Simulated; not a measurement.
# C2H6BN: results and run times by method

C2H6BN (SMILES BCC=N) has 10 atoms, and is taken here as neutral and with spin multiplicity 1. A run at the CCSD(T)/def2-TZVPP level (208 basis functions) finished in 91 s, on 2 threads of an Arm Neoverse V1. Every run below took under five minutes.

Neighbour distances include: C–N 1.26 Å, C–C 1.49 Å, B–C 1.55 Å, N–H 1.02 Å. Single points, computed with an electronic-structure code. Each one ran with 2 threads of an Arm Neoverse V1.

| Method | Basis | Energy (hartree) | Correlation energy (hartree) | HOMO–LUMO gap (eV) | Dipole (D) | Wall time | Notes |
| --- | --- | --- | --- | --- | --- | --- | --- |
| BLYP-D4 | def2-TZVPP (208 functions) | −159.37872 | – | 3.45 | – | 2.4 s |  |
| revPBE-D4 | def2-TZVPP (208 functions) | −159.40984 | – | 3.49 | – | 2.4 s |  |
| B97M-V | def2-TZVPP (208 functions) | −159.44117 | – | 4.22 | – | 11 s |  |
| r²SCAN-D4 | def2-TZVPP (208 functions) | −159.33709 | – | 4.13 | 2.39 | 5.5 s | also forces |
| CAM-B3LYP-D4 | def2-TZVPP (208 functions) | −159.35346 | – | 8.44 | – | 3.4 s |  |
| HSE06-D4 | def2-TZVPP (208 functions) | −159.22998 | – | 5.13 | – | 3.4 s |  |
| PBE0-D4 | def2-TZVPP (208 functions) | −159.24009 | – | 5.92 | – | 3.2 s |  |
| PBE-QIDH | def2-TZVPP (208 functions) | −159.21010 | – | – | – | 7.0 s | 4 frozen orbitals |
| MP2 | def2-QZVPP (408 functions) | −159.06773 | −0.67630 | – | – | 35 s | 4 frozen orbitals |
| RPA@PBE | def2-TZVPP (208 functions) | −159.41691 | −1.07284 | – | – | 6.5 s | 4 frozen orbitals |
| CCSD(T) | def2-TZVPP (208 functions) | −159.08490 | −0.70104 | – | – | 91 s | 4 frozen orbitals |

With matching settings and hardware, PBE-QIDH/def2-TZVPP took about 2.9 times as long as BLYP-D4/def2-TZVPP, RPA@PBE/def2-TZVPP about 2.7 times and CCSD(T)/def2-TZVPP about 38 times. No ratio to BLYP-D4/def2-TZVPP is drawn for r²SCAN-D4/def2-TZVPP or MP2/def2-QZVPP, since the runs differ in settings.

The CCSD(T)/def2-TZVPP run was launched with `dft run in.yaml --threads 2 --pin off --events-out ev --progress --plain --max-ram 4352MiB`.

Times are wall-clock times, each measured once on a host shared with other jobs, which makes it rough. The program was a development build of December 2026, and later builds may differ in speed. Unless noted, its times include a search for a lower state from other starts. The results hold for the settings shown, and need not be converged.
